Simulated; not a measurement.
# What HF and r²SCAN cost for AlGeSiH3

AlGeSiH3 has 6 atoms, and is taken here as neutral and with spin multiplicity 3, which need not be its ground state. A run at the r²SCAN-D4/def2-SVP level (83 basis functions) took 12 s, on 1 thread of an AMD EPYC (Zen 3). Every run below took under a minute.

Neighbour distances: Ge–Si 2.31 Å, Al–Si 2.53 Å, Al–H 1.58 to 1.60 Å. Single points, run with an electronic-structure code. Settings: unrestricted. Each run used 1 thread of an AMD EPYC (Zen 3).
- r²SCAN-D4 (def2-SVP, 83 functions; no search from other starts): 12 s; energy −2610.12200 hartree
- HF (STO-3G, 39 functions): 16 s; energy −2577.93847 hartree

No ratio is drawn from the two times, since the runs differ in settings. A busy host probably lengthened the run of HF/STO-3G.

The r²SCAN-D4/def2-SVP run was launched with `dft run input.yaml --threads 1 --pin off --max-ram 2610MiB --events-out events.jsonl --progress --plain --runs-dir runs`.

Times are wall-clock times, each measured once on a shared host, where other jobs can slow it. The times of the program are those of a development build of December 2026. Unless noted, its times include a search for a lower state from other starts. Results belong to these settings; their convergence is not shown here.
